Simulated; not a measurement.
What PBE and r²SCAN cost for TaAgO3

The system is a crystal of composition TaAgO3. A relaxation of cell and atoms at the r²SCAN level (5 atoms, 8×8×6 k mesh) finished in 1.7 min, on 1 thread of an Arm Neoverse V2. Every run below took under five minutes.

Starting cell: 5 atoms, space group P4mm, edges of 3.298, 3.298 and 6.056 Å, angles of 90°, 13.17 Å³ per atom. Relaxation of cell and atoms, run with an electronic-structure code. Settings: plane waves to 500 eV with PAW; an 8×8×6 k mesh; no spin polarisation. r²SCAN took 1.7 min on 1 thread of an Arm Neoverse V2. Result: relaxed volume 13.17 Å³/atom, gap 0.96 eV.

Starting cell: 5 atoms, space group P4mm, edges of 4.043, 4.043 and 3.911 Å, angles of 90°, 12.79 Å³ per atom. Relaxation of cell and atoms, computed with an electronic-structure code. Settings: plane waves to 420 eV with PAW; a 4×4×4 k mesh; no spin polarisation. PBE took 70 s on 1 thread of an Intel Xeon at 2.5 GHz (Skylake/Cascade Lake). Result: relaxed volume 12.78 Å³/atom, gap 1.69 eV.

The r²SCAN run was launched with:
    dft run input.yaml --threads 1 --pin off --max-ram 2560MiB --backend cpu --events-out ev --progress --plain --runs-dir out

Each time is the wall time of a single run on a shared host, where other jobs can slow it. The times of the program are those of a development build of December 2026. Gaps are read on the k mesh, which can miss the band edges. The results hold for the settings shown, and need not be converged.
